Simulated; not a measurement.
# How long does CCSD(T) take for InSi2H4Cl?

InSi2H4Cl (SMILES [Cl][In]1[SiH2][SiH2]1) has 8 atoms, and is taken here as neutral and with spin multiplicity 1. A run at the CCSD(T)/def2-SVP level (100 basis functions) needed 3.9 s, on 2 threads of an Intel Xeon 6975P-C (Granite Rapids).

Neighbour distances: In–Cl 2.37 Å, In–Si 2.63 Å, Si–Si 2.38 Å, Si–H 1.50 Å. Single points, computed with an electronic-structure code. Settings: core potential. Hardware for each run: 2 threads of an Intel Xeon 6975P-C (Granite Rapids).
- MP2 (def2-TZVPP, 232 functions; 19 frozen orbitals): 4.2 s; energy −1229.65227 hartree, correlation energy −0.71255 hartree
- CCSD(T) (def2-SVP, 100 functions; 19 frozen orbitals): 3.9 s; energy −1229.05276 hartree, correlation energy −0.48062 hartree

No ratio is drawn from the two times, since the runs differ in settings.

The CCSD(T)/def2-SVP run was launched with `dft run input.yaml --threads 2 --pin off --max-ram 4350MiB --events-out events.jsonl --progress --plain --runs-dir runs`.

Each time is the wall time of a single run on a shared host, where other jobs can slow it. The program was a development build of December 2026, and later builds may differ in speed. Unless noted, its times include a search for a lower state from other starts. Results belong to these settings; their convergence is not shown here.
